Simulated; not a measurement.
# CH4SbSe: results and run times by method

CH4SbSe (SMILES [CH3][Sb][SeH]) has 7 atoms, and is taken here as neutral and with spin multiplicity 2. A run at the CCSD(T)/def2-SVP level (92 basis functions) needed 30 s, on 2 threads of an Arm Neoverse V1. Every run below took under a minute.

Neighbour distances: Sb–Se 2.57 Å, C–Sb 2.18 Å, Se–H 1.47 Å, C–H 1.10 Å. Single points, run with an electronic-structure code. Settings: unrestricted; core potential. Each run used 2 threads of an Arm Neoverse V1.

| Method | Basis | Energy (hartree) | Correlation energy (hartree) | Dipole (D) | Wall time | Notes |
| --- | --- | --- | --- | --- | --- | --- |
| PBE0 | def2-TZVPD (186 functions) | −2682.02127 | – | 1.79 | 11 s | also forces |
| MP2 | def2-TZVPP (185 functions) | −2680.12169 | −0.78215 | – | 7.5 s | 14 frozen orbitals |
| CCSD(T) | def2-SVP (92 functions) | −2679.51783 | −0.53191 | – | 30 s | 14 frozen orbitals |

No ratio to PBE0/def2-TZVPD is drawn for MP2/def2-TZVPP or CCSD(T)/def2-SVP, since the runs differ in settings.

Another geometry was used too. Neighbour distances: Sb–Se 2.59 Å, C–Sb 2.18 Å, Se–H 1.43 Å, C–H 1.08 Å. Single point, computed with an electronic-structure code. Settings: def2-SVP (92 functions); unrestricted; no search from other starts; core potential. r²SCAN-D4 took 3.3 s on 2 threads of an Arm Neoverse V1. Result: energy −2682.06250 hartree.

The CCSD(T)/def2-SVP run was launched with `dft run input.yaml --threads 2 --pin off --max-ram 4350MiB --events-out events.jsonl --progress --plain --runs-dir runs`.

Each time is the wall time of a single run on a shared host, where other jobs can slow it. The times of the program are those of a development build of December 2026. Unless noted, its times include a search for a lower state from other starts. The results hold for the settings shown, and need not be converged.
